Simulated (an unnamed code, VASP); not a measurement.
# In3Ga9As12: PBEsol and HSE06

The system is an interface cell of composition In3Ga9As12. A run at the HSE06 level (24 atoms, 4×4×1 k mesh) finished in 20 s in the unnamed code, on one NVIDIA GB200 GPU and 8 threads of an Arm Neoverse V2.

Cell: 24 atoms, edges of 4.002, 4.002 and 35.222 Å, angles of 90°. Single point with forces, populations and analysis of states, computed with the unnamed code. Settings: plane waves to 420 eV with PAW; a 4×4×1 k mesh; no spin polarisation. HSE06 took 20 s on one NVIDIA GB200 GPU and 8 threads of an Arm Neoverse V2. Result: gap 1.02 eV, largest force 0.021 eV/Å.

The cell is the same as above. Single point with forces and stress, run with VASP 6.6.1. Settings: plane waves to 400 eV with PAW (As, Ga_d, In_d); a 6×6×1 k mesh; no spin polarisation; PBEsol. Result: gap 0.11 eV, largest force 0.008 eV/Å.

The HSE06 run was launched with `dft run in.yaml --threads 8 --pin off --max-ram 118750MiB --runs-dir r --events-out ev --progress --plain --backend cuda --devices 0, --max-vram 170GiB`.

Times are wall-clock times, each measured once on a shared host, where other jobs can slow it. Other jobs may have used the GPU too. The unnamed code was a development build of December 2026, and later builds may differ in speed. Gaps lie between the cell's highest filled and lowest empty level on the k mesh. Results belong to these settings; their convergence is not shown here.
